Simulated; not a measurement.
The cost of calculations on C2H4FSi

C2H4FSi (SMILES [CH+]=[Si](C)F) has 8 atoms, and is taken here with a charge of +1 and with spin multiplicity 1. A run at the CCSD(T)/def2-TZVPP level (191 basis functions) finished in 46 s, on 2 threads of an Arm Neoverse V2.

Neighbour distances: Si–F 1.55 Å, Si–C 1.74 to 1.81 Å, C–H 1.08 to 1.10 Å. Single points, computed with an electronic-structure code. Settings: def2-TZVPP (191 functions). Hardware for each run: 2 threads of an Arm Neoverse V2.

Method     Energy (hartree)  Correlation energy (hartree)  HOMO–LUMO gap (eV)  Wall time  Notes
PBE-D4     −467.29938        –                             –                   2.1 s
r²SCAN-D4  −467.53371        –                             –                   3.2 s
B3LYP-D4   −467.68477        –                             –                   3.7 s
PBE0-D4    −467.33560        –                             2.77                3.8 s
ωB97M-V    −467.57242        –                             –                   18 s
CCSD(T)    −466.88351        −0.70161                      –                   46 s       8 frozen orbitals

On like hardware and at like settings, r²SCAN-D4 took about 1.5 times as long as PBE-D4, ωB97M-V about 8.5 times and CCSD(T) about 22 times.

The CCSD(T) run was launched with:
    dft run in.yaml --threads 2 --pin off --events-out ev --progress --plain --max-ram 4352MiB

Times are wall-clock times, each measured once on a host shared with other jobs, which makes it rough. The times of the program are those of a development build of December 2026. Unless noted, its times include a search for a lower state from other starts. Results belong to these settings; their convergence is not shown here.
